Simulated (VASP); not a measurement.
# Timings for W4As6S8: PBEsol and r²SCAN

The system is an interface cell of composition W4As6S8. A run at the r²SCAN level (18 atoms, 6×6×1 k mesh) finished in 1.9 h in VASP, with 1 MPI rank on an AMD EPYC (Zen 5).

Cell: 18 atoms, edges of 6.184, 6.184 and 22.740 Å, angles of 90°, 90° and 120°. Single point with forces and stress, run with VASP 6.6.1. Settings: plane waves to 400 eV with PAW (As_d, S, W_sv); a 6×6×1 k mesh; no spin polarisation. PBEsol-D4 took 49 min with 1 MPI rank on an Intel Xeon. Result: gap 1.20 eV, largest force 0.027 eV/Å.

Another structure of this composition: 18 atoms, edges of 6.276, 6.276 and 22.940 Å, angles of 90°, 90° and 120°. Single point with forces and stress, computed with VASP 6.6.1. Settings: plane waves to 440 eV with PAW (As, S, W_sv); a 6×6×1 k mesh; no spin polarisation. r²SCAN took 1.9 h with 1 MPI rank on an AMD EPYC (Zen 5). Result: gap 1.78 eV, largest force 0.074 eV/Å.

The time of r²SCAN includes a first step with PBE, which took 33 min.

Each step of the r²SCAN run was launched with `mpirun -np 1 vasp_std > vasp.out`.

Times are wall-clock times, each measured once on a shared host, where other jobs can slow it. Gaps lie between the cell's highest filled and lowest empty level on the k mesh. The results hold for the settings shown, and need not be converged.
